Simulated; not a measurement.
How long does CCSD(T) take for C5H6ClFO?

C5H6ClFO (SMILES O=C(Cl)C1CC(F)C1) has 14 atoms, and is taken here as neutral and with spin multiplicity 1. A run at the CCSD(T)/def2-SVP level (146 basis functions) took 35 s, on 4 threads of an Arm Neoverse V2.

Neighbour distances include: C–Cl 1.82 Å, C–F 1.38 Å, C–O 1.20 Å, C–C 1.51 to 1.57 Å. Single points, run with an electronic-structure code. Each run used 4 threads of an Arm Neoverse V2.

Method   Basis                       Energy (hartree)  Correlation energy (hartree)  Wall time  Notes
MP2      def2-TZVPP (343 functions)  −828.25169        −1.48832                      9.0 s      12 frozen orbitals
CCSD(T)  def2-SVP (146 functions)    −827.44791        −1.27155                      35 s       12 frozen orbitals

No cost ratio is given, since the runs differ in settings.

Another geometry was used too. Neighbour distances include: C–Cl 1.77 Å, C–F 1.37 Å, C–O 1.18 Å, C–C 1.49 to 1.55 Å. Single point, computed with an electronic-structure code. Settings: def2-SVP (146 functions); no search from other starts. r²SCAN-D4 took 1.9 s on 4 threads of an Arm Neoverse V2. Result: energy −828.74807 hartree.

The CCSD(T)/def2-SVP run was launched with:
    dft run input.yaml --threads 4 --pin off --max-ram 7830MiB --events-out events.jsonl --progress --plain --runs-dir runs

Times are wall-clock times, each measured once on a shared host, where other jobs can slow it. The program was a development build of December 2026, and later builds may differ in speed. Unless noted, its times include a search for a lower state from other starts. The results hold for the settings shown, and need not be converged.
